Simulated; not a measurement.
# What PBE and PBE0 cost for Zn12H32O12

Zn12H32O12 has 56 atoms, and is taken here as neutral and with spin multiplicity 1. A run at the PBE0-D4/def2-SVP level (700 basis functions) needed 8.5 s, on one NVIDIA H100 GPU and 4 threads of an AMD EPYC 7R13 (Zen 3), building on an earlier run.

Neighbour distances: Zn–Zn 2.60 to 3.01 Å, Zn–O 1.91 to 2.22 Å, Zn–H 1.54 to 1.81 Å, O–H 0.97 to 1.14 Å. No bond of normal length joins its 7 pieces, which come within 0.78 Å. Single points, run with an electronic-structure code. Settings: def2-SVP (700 functions); no search from other starts; density fitting; started from an earlier run. Each one ran with one NVIDIA H100 GPU and 4 threads of an AMD EPYC 7R13 (Zen 3).

| Method | Energy (hartree) | HOMO–LUMO gap (eV) | Dipole (D) | Wall time | Notes |
| --- | --- | --- | --- | --- | --- |
| PBE-D4 | −22267.11188 | 3.55 | – | 4.9 s |  |
| r²SCAN-D4 | −22270.83079 | 4.07 | 3.34 | 8.0 s | also forces |
| PBE0-D4 | −22267.46005 | 5.66 | – | 8.5 s |  |

No ratio to PBE-D4 is drawn for r²SCAN-D4 or PBE0-D4, because of different settings or a start from an earlier run.

The PBE0-D4 run was launched with `dft run in.yaml --threads 4 --pin off --events-out ev --progress --plain --max-ram 41984MiB --backend cuda --devices 0, --max-vram 37GiB`.

Times are wall-clock times, each measured once on a shared host, where other jobs can slow it. Other jobs may have used the GPU too. The program was a development build of December 2026, and later builds may differ in speed. Results belong to these settings; their convergence is not shown here.
